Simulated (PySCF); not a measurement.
# RaH18O9: results and run times by method

RaH18O9 has 28 atoms, and is taken here with a charge of +2 and with spin multiplicity 1. A run at the PBE0 level (256 basis functions) finished in 32 s in PySCF, on 4 threads of an Arm Neoverse V2, building on an earlier run. Every run below took under a minute.

Neighbour distances: Ra–O 2.90 to 2.97 Å, O–H 0.98 Å. Single points with forces, run with PySCF 2.14.0. Settings: Ra CRENBL with ECP78, O def2-SVP, H def2-SVP (256 functions); density fitting; started from an earlier run. Each one ran with 4 threads of an Arm Neoverse V2.

| Method | Energy (hartree) | HOMO–LUMO gap (eV) | Wall time |
| --- | --- | --- | --- |
| PBE | −710.42013 | 5.94 | 24 s |
| TPSS | −711.19180 | 6.35 | 49 s |
| CAM-B3LYP | −710.89853 | 10.97 | 41 s |
| PBE0 | −710.43332 | 8.74 | 32 s |

No ratio to PBE is drawn for TPSS, CAM-B3LYP or PBE0, because of a start from an earlier run.

The PBE0 run was launched with `OMP_NUM_THREADS=4 python run.py`.

Each time is the wall time of a single run on a shared host, where other jobs can slow it. The results hold for the settings shown, and need not be converged.
